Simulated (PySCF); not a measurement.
# What KT3 and PBE0 cost for C6H7BrNPS

C6H7BrNPS (SMILES CSc1c(Br)ncpc1C) has 17 atoms, and is taken here as neutral and with spin multiplicity 1. An NMR calculation at the PBE0/pcSseg-1 level (243 basis functions) needed 95 s in PySCF, on 1 thread of an Arm Neoverse N1. Every run below took under five minutes.

Neighbour distances include: C–Br 1.90 Å, C–S 1.78 to 1.81 Å, C–P 1.74 to 1.76 Å, C–N 1.31 to 1.32 Å. NMR calculations, run with PySCF 2.14.0 (with in-house routines). Settings: pcSseg-1 (243 functions); density fitting. Each one ran with 1 thread of an Arm Neoverse N1.

| Method | Mean C shielding (ppm) | Mean H shielding (ppm) | HOMO–LUMO gap (eV) | Wall time | Notes |
| --- | --- | --- | --- | --- | --- |
| KT3 | 64.9 | 27.71 | 2.77 | 1.9 min |  |
| PBE0 | 57.1 | 27.46 | 4.61 | 95 s | continuum solvent, chloroform |

No cost ratio is given, since the runs differ in settings.

Times are wall-clock times, each measured once on a host shared with other jobs, which makes it rough. Results belong to these settings; their convergence is not shown here.
